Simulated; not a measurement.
# BeAl at 11 levels of theory: results, times and hardware

BeAl has 2 atoms, and is taken here with a charge of −1 and with spin multiplicity 1. A run at the CCSD(T)/6-31G level (22 basis functions) finished in 1.0 s, on 1 thread of an Arm Neoverse V2. Every run below took under a minute.

Neighbour distances: Be–Al 2.41 Å. Single points, computed with an electronic-structure code. Each one ran with 1 thread of an Arm Neoverse V2.

| Method | Basis | Energy (hartree) | Correlation energy (hartree) | Wall time | Notes |
| --- | --- | --- | --- | --- | --- |
| PBE | aug-cc-pVDZ (50 functions) | −256.92516 | – | 12 s | unrestricted |
| revPBE | aug-cc-pVDZ (50 functions) | −257.04271 | – | 13 s | unrestricted |
| r²SCAN | aug-cc-pVDZ (50 functions) | −257.05272 | – | 32 s | unrestricted |
| HF | aug-cc-pVDZ (50 functions) | −256.47323 | – | 3.2 s | unrestricted |
| B3LYP | aug-cc-pVDZ (50 functions) | −257.11299 | – | 20 s | unrestricted |
| PBE0 | aug-cc-pVDZ (50 functions) | −256.94843 | – | 15 s | unrestricted |
| ωB97M-V | aug-cc-pVDZ (50 functions) | −257.05085 | – | 44 s | unrestricted |
| B2PLYP | aug-cc-pVDZ (50 functions) | −256.94042 | – | 13 s | 6 frozen orbitals; unrestricted |
| MP2 | pcseg-2 (49 functions) | −256.91571 | −0.09010 | 0.57 s | 6 frozen orbitals; scalar-relativistic |
| RPA@PBE | aug-cc-pVDZ (50 functions) | −256.65739 | −0.21265 | 15 s | 6 frozen orbitals; unrestricted |
| CCSD(T) | 6-31G (22 functions) | −256.49655 | −0.10653 | 1.0 s | no frozen orbitals |

No ratio to PBE/aug-cc-pVDZ is drawn for the higher levels, because of different settings or searches for a lower state. The highest filled level lies above zero in at least one run, where the extra charge is then held only by the finite basis. ⟨S²⟩ of the unrestricted determinant reaches 1.53, against 0.00 for a pure spin state.

The CCSD(T)/6-31G run was launched with `dft run in.yaml --threads 1 --pin off --events-out ev --progress --plain --max-ram 2393MiB`.

Each time is the wall time of a single run on a shared host, where other jobs can slow it. The times of the program are those of a development build of December 2026. Unless noted, its times include a search for a lower state from other starts. The results hold for the settings shown, and need not be converged.
